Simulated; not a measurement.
# The cost of calculations on In11P12H32

In11P12H32 has 55 atoms, and is taken here with a charge of +1 and with spin multiplicity 1. A run at the RPA@PBE/def2-SVP level (662 basis functions) took 24 s, on one NVIDIA H100 GPU and 5 threads of an AMD EPYC 7R13 (Zen 3), building on an earlier run.

Neighbour distances: In–P 2.52 to 2.70 Å, In–H 1.72 to 1.75 Å, P–H 1.43 to 1.44 Å. Single points, computed with an electronic-structure code. Settings: def2-SVP (662 functions); no search from other starts; core potential; started from an earlier run. Hardware for each run: one NVIDIA H100 GPU and 5 threads of an AMD EPYC 7R13 (Zen 3).
- PBE-D4 (density fitting): 8.5 s; energy −6203.99745 hartree, HOMO–LUMO gap 3.39 eV
- r²SCAN-D4 (density fitting; also forces): 14 s; energy −6206.37097 hartree, HOMO–LUMO gap 3.80 eV
- PBE0-D4 (density fitting): 9.1 s; energy −6204.41225 hartree, HOMO–LUMO gap 5.06 eV
- MP2 (104 frozen orbitals): 15 s; energy −6190.19799 hartree, correlation energy −2.54333 hartree
- RPA@PBE (104 frozen orbitals): 24 s; energy −6191.92391 hartree, correlation energy −4.63607 hartree

No ratio to PBE-D4 is drawn for the higher levels, because of different settings or a start from an earlier run.

The RPA@PBE run was launched with `dft run in.yaml --threads 5 --pin off --events-out ev --progress --plain --max-ram 66560MiB --backend cuda --devices 0, --max-vram 37GiB`.

Each time is the wall time of a single run on a shared host, where other jobs can slow it. Other jobs may have used the GPU too. The program was a development build of December 2026, and later builds may differ in speed. The results hold for the settings shown, and need not be converged.
